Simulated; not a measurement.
# Timings for C3HF2NSe: r²SCAN, CCSD(T) and more

C3HF2NSe (SMILES Fc1c[se]c(F)n1) has 8 atoms, and is taken here as neutral and with spin multiplicity 1. A run at the CCSD(T)/def2-SVP level (121 basis functions) took 28 s, on 2 threads of an Intel Xeon at 2.7 GHz. Every run below took under a minute.

Neighbour distances include: C–Se 1.88 to 1.89 Å, C–F 1.32 to 1.33 Å, C–N 1.28 to 1.36 Å, C–C 1.36 Å. Single points, run with an electronic-structure code. Each one ran with 2 threads of an Intel Xeon at 2.7 GHz.
- MP2 (def2-TZVPP, 248 functions; 15 frozen orbitals): 14 s; energy −2768.88295 hartree, correlation energy −1.42056 hartree
- CCSD(T) (def2-SVP, 121 functions; 15 frozen orbitals): 28 s; energy −2767.90934 hartree, correlation energy −1.19272 hartree

No ratio is drawn from the two times, since the runs differ in settings.

Another geometry was used too. Neighbour distances include: C–Se 1.86 to 1.88 Å, C–F 1.31 to 1.33 Å, C–N 1.28 to 1.35 Å, C–C 1.36 Å. Single point, computed with an electronic-structure code. Settings: def2-SVP (121 functions); no search from other starts. r²SCAN-D4 took 2.7 s on 2 threads of an Intel Xeon at 2.7 GHz. Result: energy −2770.12860 hartree.

The CCSD(T)/def2-SVP run was launched with `dft run input.yaml --threads 2 --pin off --max-ram 4350MiB --events-out events.jsonl --progress --plain --runs-dir runs`.

Times are wall-clock times, each measured once on a shared host, where other jobs can slow it. The program was a development build of December 2026, and later builds may differ in speed. Unless noted, its times include a search for a lower state from other starts. Results belong to these settings; their convergence is not shown here.
